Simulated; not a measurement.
# Timings for Zn7Se6I2: PBE, RPA@PBE and more

Zn7Se6I2 has 15 atoms, and is taken here as neutral and with spin multiplicity 1. A run at the RPA@PBE/def2-SVP level (461 basis functions) needed 25 s, on one NVIDIA H100 GPU and 2 threads of an AMD EPYC 7R13 (Zen 3), building on an earlier run. Every run below took under a minute.

Neighbour distances: Zn–I 2.64 to 2.70 Å, Se–Se 2.39 Å, Zn–Se 2.25 to 2.65 Å, Zn–Zn 2.35 to 2.96 Å. Single points, computed with an electronic-structure code. Settings: no search from other starts. Each run used one NVIDIA H100 GPU and 2 threads of an AMD EPYC 7R13 (Zen 3).

| Method | Basis | Energy (hartree) | Correlation energy (hartree) | HOMO–LUMO gap (eV) | Dipole (D) | Wall time | Notes |
| --- | --- | --- | --- | --- | --- | --- | --- |
| PBE-D4 | def2-SVP (461 functions) | −27453.60650 | – | 2.19 | 2.29 | 20 s | density fitting; core potential; started from an earlier run; also forces |
| r²SCAN-D4 | def2-SVP (461 functions) | −27457.80478 | – | 2.44 | – | 21 s | density fitting; core potential; started from an earlier run |
| HF | STO-3G (288 functions) | −40243.96934 | – | 5.68 | – | 38 s |  |
| PBE0-D4 | def2-SVP (461 functions) | −27454.31276 | – | 3.81 | – | 24 s | density fitting; core potential; started from an earlier run |
| MP2 | def2-SVP (461 functions) | −27437.92819 | −3.77458 | – | – | 26 s | 125 frozen orbitals; core potential; started from an earlier run |
| RPA@PBE | def2-SVP (461 functions) | −27438.86765 | −4.97829 | – | – | 25 s | 125 frozen orbitals; core potential; started from an earlier run |

No ratio to PBE-D4/def2-SVP is drawn for the higher levels, since the runs differ in settings. A busy host probably lengthened several of these runs.

The RPA@PBE/def2-SVP run was launched with `dft run in.yaml --threads 2 --pin off --events-out ev --progress --plain --max-ram 32768MiB --backend cuda --devices 0, --max-vram 18GiB`.

Times are wall-clock times, each measured once on a shared host, where other jobs can slow it. Other jobs may have used the GPU too. The program was a development build of December 2026, and later builds may differ in speed. Results belong to these settings; their convergence is not shown here.
